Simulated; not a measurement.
# How long does r²SCAN take for GdZnPO?

The system is a crystal of composition GdZnPO. A run at the r²SCAN level (8 atoms, 12×12×12 k mesh) took 25 min, on 2 threads of an Arm Neoverse N1.

Starting cell: 8 atoms, space group R-3m, edges of 10.502 Å, angles of 21.7°, 17.30 Å³ per atom. Relaxations of cell and atoms, computed with an electronic-structure code. Further output: populations. Settings: plane waves to 420 eV with PAW; a 9×9×9 k mesh; spin-polarised. Hardware for each run: 8 threads of an Arm Neoverse V1.

| Method | Relaxed volume (Å³/atom) | Gap (eV) | Net moment (μB) | Wall time |
| --- | --- | --- | --- | --- |
| PBE | 17.10 | 0.50 | 14.00 | 2.0 min |
| PBEsol | 16.37 | 0.46 | 14.00 | 2.4 min |

No cost ratio is given, because of possibly different states.

Another cell: 8 atoms, space group R-3m, edges of 10.467 Å, angles of 21.7°, 17.13 Å³ per atom. Single point with forces, stress, populations and analysis of states, run with an electronic-structure code. Settings: plane waves to 500 eV with PAW; a 12×12×12 k mesh; spin-polarised. r²SCAN took 25 min on 2 threads of an Arm Neoverse N1. Result: gap 1.24 eV, pressure −2.1 GPa, largest force 0.216 eV/Å, net moment 14.00 μB.

The r²SCAN run was launched with `dft run input.yaml --threads 2 --pin off --max-ram 5120MiB --backend cpu --events-out ev --progress --plain --runs-dir out`.

Times are wall-clock times, each measured once on a host shared with other jobs, which makes it rough. The times of the program are those of a development build of December 2026. With spin, its times can include a search for a lower state. Gaps are read on the k mesh, which can miss the band edges. Some runs may not have reached the lowest state. Results belong to these settings; their convergence is not shown here.
